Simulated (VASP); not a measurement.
What PBE and r²SCAN cost for ZrTl2Se3

The system is a crystal of composition ZrTl2Se3. A run at the r²SCAN level (12 atoms, 3×7×3 k mesh) finished in 25 min in VASP, with 1 MPI rank on an AMD EPYC (Zen 5).

Cell: 12 atoms, space group P2_1/m, edges of 8.163, 3.883 and 10.597 Å, angles of 90°, 97.5° and 90°, 27.75 Å³ per atom. Single point with forces and stress, computed with VASP 6.6.1. Settings: plane waves to 550 eV with PAW (Se, Tl_d, Zr_sv); a 3×7×3 k mesh; no spin polarisation. r²SCAN took 25 min with 1 MPI rank on an AMD EPYC (Zen 5). Result: gap 0.97 eV, pressure 2.9 GPa, largest force 0.724 eV/Å.

The forces show that the atoms are well away from equilibrium. The time of r²SCAN includes a first step with PBE, which took 6.7 min.

Another cell: 12 atoms, space group P2_1/m, edges of 8.126, 3.865 and 10.549 Å, angles of 90°, 97.5° and 90°, 27.38 Å³ per atom. Single point with forces, stress and fields on a grid, run with VASP 6.6.1. Settings: plane waves to 500 eV with PAW (Se, Tl_d, Zr_sv); a 3×7×3 k mesh; no spin polarisation. PBE took 5.7 min with 1 MPI rank on an Intel Xeon. Result: gap 0.67 eV, pressure 4.5 GPa, largest force 0.897 eV/Å.

The forces show that the atoms are well away from equilibrium.

Each step of the r²SCAN run was launched with:
    mpirun -np 1 vasp_std > vasp.out

Times are wall-clock times, each measured once on a host shared with other jobs, which makes it rough. Gaps are read on the k mesh, which can miss the band edges. The results hold for the settings shown, and need not be converged.
